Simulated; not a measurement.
# Timings for C17H28O: PBE, PBE0 and more

C17H28O has 46 atoms, and is taken here with a charge of −1 and with spin multiplicity 4, which need not be its ground state. A run at the PBE0-D4/def2-TZVP level (726 basis functions) finished in 11 s, on one NVIDIA H100 GPU and 2 threads of an AMD EPYC 7R13 (Zen 3). Every run below took under a minute.

Neighbour distances: C–O 1.44 Å, C–C 1.49 to 1.55 Å, C–H 1.10 to 1.12 Å. No bond of normal length joins C12H17O and C5H11, which come within 2.54 Å. Single points, run with an electronic-structure code. Settings: def2-TZVP (726 functions); unrestricted; no search from other starts; density fitting. Each one ran with one NVIDIA H100 GPU and 2 threads of an AMD EPYC 7R13 (Zen 3).

| Method | Energy (hartree) | Wall time | Notes |
| --- | --- | --- | --- |
| PBE-D4 | −739.05392 | 9.5 s | started from an earlier run |
| r²SCAN-D4 | −739.57305 | 14 s | started from an earlier run |
| PBE0-D4 | −739.15146 | 11 s |  |

No ratio to PBE-D4 is drawn for r²SCAN-D4 or PBE0-D4, because of different settings or a start from an earlier run. The highest filled level lies above zero in at least one run, where the extra charge is then held only by the finite basis.

The PBE0-D4 run was launched with `dft run in.yaml --threads 2 --pin off --events-out ev --progress --plain --max-ram 22528MiB --backend cuda --devices 0, --max-vram 18GiB`.

Each time is the wall time of a single run on a shared host, where other jobs can slow it. Other jobs may have used the GPU too. The times of the program are those of a development build of December 2026. The results hold for the settings shown, and need not be converged.
